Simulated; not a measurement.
Timings for SiNH4TeF: B3LYP and MP2

SiNH4TeF (SMILES N[SiH](F)[TeH]) has 8 atoms, and is taken here as neutral and with spin multiplicity 3, which need not be its ground state. A run at the MP2/def2-TZVPD level (215 basis functions) took 11 s, on 4 threads of an Arm Neoverse V2. Every run below took under a minute.

Neighbour distances include: Si–Te 2.48 Å, Si–F 1.60 Å, Si–N 1.69 Å, Te–H 1.66 Å. Single point, run with an electronic-structure code. Settings: def2-TZVPD (215 functions); unrestricted; core potential. MP2 (11 frozen orbitals) took 11 s on 4 threads of an Arm Neoverse V2. Result: energy −713.24293 hartree, correlation energy −1.02396 hartree.

Another geometry was used too. Neighbour distances include: Si–Te 2.38 Å, Si–F 1.54 Å, Si–N 1.62 Å, Te–H 1.59 Å. The geometry need not be a minimum. Single point with forces, computed with an electronic-structure code. Settings: def2-TZVP (173 functions); unrestricted; core potential. B3LYP-D3(BJ) took 21 s on 4 threads of an Arm Neoverse V2. Result: energy −714.66266 hartree, dipole 2.01 D.

The MP2/def2-TZVPD run was launched with:
    dft run in.yaml --threads 4 --pin off --events-out ev --progress --plain --max-ram 10444MiB

Each time is the wall time of a single run on a host shared with other jobs, which makes it rough. The times of the program are those of a development build of December 2026. Unless noted, its times include a search for a lower state from other starts. Results belong to these settings; their convergence is not shown here.
